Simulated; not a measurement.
# What HF and r²SCAN cost for C4H6F2S2

C4H6F2S2 (SMILES FC1CSSC(F)C1) has 14 atoms, and is taken here as neutral and with spin multiplicity 1. A run at the r²SCAN-D4/def2-SVP level (150 basis functions) took 2.4 s, on 4 threads of an Arm Neoverse V1.

Neighbour distances include: S–S 2.03 Å, C–S 1.83 to 1.86 Å, C–F 1.36 to 1.38 Å, C–C 1.52 to 1.53 Å. Single points, run with an electronic-structure code. Each one ran with 4 threads of an Arm Neoverse V1.

| Method | Basis | Energy (hartree) | Wall time | Notes |
| --- | --- | --- | --- | --- |
| r²SCAN-D4 | def2-SVP (150 functions) | −1151.35047 | 2.4 s | no search from other starts |
| HF | STO-3G (54 functions) | −1135.56474 | 0.28 s |  |

No cost ratio is given, since the runs differ in settings.

The r²SCAN-D4/def2-SVP run was launched with `dft run input.yaml --threads 4 --pin off --max-ram 7830MiB --events-out events.jsonl --progress --plain --runs-dir runs`.

Times are wall-clock times, each measured once on a host shared with other jobs, which makes it rough. The times of the program are those of a development build of December 2026. Unless noted, its times include a search for a lower state from other starts. The results hold for the settings shown, and need not be converged.
